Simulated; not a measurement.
# What HF and r²SCAN cost for CH2BBrZn

CH2BBrZn has 6 atoms, and is taken here as neutral and with spin multiplicity 3, which need not be its ground state. A run at the r²SCAN-D4/def2-SVP level (101 basis functions) needed 3.3 s, on 1 thread of an Intel Xeon 6975P-C (Granite Rapids).

Neighbour distances include: B–Br 1.93 Å, Zn–C 2.16 Å, B–C 1.47 Å, C–H 1.09 Å. Single points, run with an electronic-structure code. Settings: unrestricted. Hardware for each run: 1 thread of an Intel Xeon 6975P-C (Granite Rapids).
- r²SCAN-D4 (def2-SVP, 101 functions; no search from other starts): 3.3 s; energy −4416.96194 hartree
- HF (STO-3G, 48 functions): 18 s; energy −4365.06290 hartree

No cost ratio is given, since the runs differ in settings. ⟨S²⟩ of the unrestricted determinant reaches 2.92, against 2.00 for a pure spin state.

The r²SCAN-D4/def2-SVP run was launched with `dft run input.yaml --threads 1 --pin off --max-ram 2610MiB --events-out events.jsonl --progress --plain --runs-dir runs`.

Times are wall-clock times, each measured once on a shared host, where other jobs can slow it. The program was a development build of December 2026, and later builds may differ in speed. Unless noted, its times include a search for a lower state from other starts. The results hold for the settings shown, and need not be converged.
